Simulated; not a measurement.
# The cost of calculations on C2H5BF2

C2H5BF2 (SMILES CB(F)CF) has 10 atoms, and is taken here as neutral and with spin multiplicity 1. A run at the CCSD(T)/def2-SVP level (95 basis functions) finished in 8.4 s, on 2 threads of an AMD EPYC 7R43 (Zen 3).

Neighbour distances: C–F 1.38 Å, B–F 1.33 Å, B–C 1.56 to 1.58 Å, C–H 1.10 to 1.11 Å. Single points, run with an electronic-structure code. Hardware for each run: 2 threads of an AMD EPYC 7R43 (Zen 3).
- MP2 (def2-TZVPP, 225 functions; 5 frozen orbitals): 5.7 s; energy −303.34084 hartree, correlation energy −0.93760 hartree
- CCSD(T) (def2-SVP, 95 functions; 5 frozen orbitals): 8.4 s; energy −302.82473 hartree, correlation energy −0.78622 hartree

No cost ratio is given, since the runs differ in settings.

Another geometry was used too. Neighbour distances: C–F 1.38 Å, B–F 1.32 Å, B–C 1.57 to 1.59 Å, C–H 1.09 to 1.10 Å. Single point, computed with an electronic-structure code. Settings: def2-SVP (95 functions); no search from other starts. r²SCAN-D4 took 1.6 s on 2 threads of an AMD EPYC 7R43 (Zen 3). Result: energy −303.43004 hartree, HOMO–LUMO gap 6.29 eV.

The CCSD(T)/def2-SVP run was launched with `dft run input.yaml --threads 2 --pin off --max-ram 5220MiB --events-out events.jsonl --progress --plain --runs-dir runs`.

Times are wall-clock times, each measured once on a host shared with other jobs, which makes it rough. The times of the program are those of a development build of December 2026. Unless noted, its times include a search for a lower state from other starts. Results belong to these settings; their convergence is not shown here.
